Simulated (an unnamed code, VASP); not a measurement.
# What HSE06 cost for Cs8Ca2Sn6Br24

The system is a supercell of composition Cs8Ca2Sn6Br24. A run at the HSE06 level (40 atoms, 1×1×1 shifted k mesh) finished in 4.4 min in the unnamed code, on 7 threads of an Arm Neoverse V2.

Cell: 40 atoms, edges of 11.500 Å, angles of 90°, 38.02 Å³ per atom. Single point with forces, populations and analysis of states, run with the unnamed code. Settings: plane waves to 420 eV with PAW; a 1×1×1 shifted k mesh; no spin polarisation; symmetry off. HSE06 took 4.4 min on 7 threads of an Arm Neoverse V2. Result: gap 3.30 eV, largest force 0.036 eV/Å.

The cell is the same as above. Single point with forces, stress and fields on a grid, run with VASP 6.6.1. Settings: plane waves to 520 eV with PAW (Br, Ca_sv, Cs_sv, Sn_d); a 1×1×1 shifted k mesh; no spin polarisation; symmetry off. PBEsol result: gap 2.55 eV, pressure −0.1 GPa, largest force 0.034 eV/Å.

The HSE06 run was launched with `dft run in.yaml --threads 7 --pin off --max-ram 13300MiB --runs-dir r --events-out ev --progress --plain`.

Each time is the wall time of a single run on a shared host, where other jobs can slow it. The times of the unnamed code are those of a development build of December 2026. Gaps lie between the cell's highest filled and lowest empty level on the k mesh. The results hold for the settings shown, and need not be converged.
